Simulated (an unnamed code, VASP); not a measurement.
# CaSiO3: results and run times by method

The system is a crystal of composition CaSiO3. A run at the HSE06 level (10 atoms, 4×4×4 k mesh) needed 44 s in the unnamed code, on one NVIDIA H100 GPU and 2 threads of an AMD EPYC 7R13 (Zen 3).

Cell: 10 atoms, space group R-3c, edges of 5.045 Å, angles of 60.1°, 9.11 Å³ per atom. Single points with forces, stress and bands on a path, computed with the unnamed code. Settings: no spin polarisation.
- PBE (plane waves to 420 eV with PAW; 6×6×6 mesh): 4.8 s on 2 threads of an AMD EPYC 7R13 (Zen 3); gap 4.18 eV, pressure 6.7 GPa, largest force 0.044 eV/Å
- r²SCAN (plane waves to 500 eV with PAW; 6×6×6 mesh): 7.3 s on 2 threads of an AMD EPYC 7R13 (Zen 3); gap 5.08 eV, pressure 0.0 GPa, largest force 0.000 eV/Å
- HSE06 (plane waves to 420 eV with PAW; 4×4×4 mesh): 44 s on one NVIDIA H100 GPU and 2 threads of an AMD EPYC 7R13 (Zen 3); gap 6.04 eV, pressure −0.7 GPa, largest force 0.001 eV/Å
- PBE0 (plane waves to 420 eV with PAW; 4×4×4 mesh; also fields on a grid): 36 s on one NVIDIA H100 GPU and 2 threads of an AMD EPYC 7R13 (Zen 3); gap 6.81 eV, pressure −0.8 GPa, largest force 0.001 eV/Å

No ratio to PBE is drawn for r²SCAN, HSE06 or PBE0, since the runs differ in hardware or settings.

Starting cell: 10 atoms, space group R-3c, edges of 5.093 Å, angles of 60.2°, 9.38 Å³ per atom. Relaxation of cell and atoms, run with VASP 6.6.1. Settings: plane waves to 660 eV with PAW (Ca_sv, O, Si); a 6×6×6 k mesh; no spin polarisation; r²SCAN. Result: relaxed volume 9.13 Å³/atom, gap 4.96 eV.

r²SCAN includes a first relaxation with PBE.

Each step of the r²SCAN (VASP) run was launched with `mpirun -np 1 vasp_std > vasp.out`.

Times are wall-clock times, each measured once on a host shared with other jobs, which makes it rough. Other jobs may have used the GPU too. The times of the unnamed code are those of a development build of December 2026. Gaps are read on the k mesh, which can miss the band edges. Results belong to these settings; their convergence is not shown here.
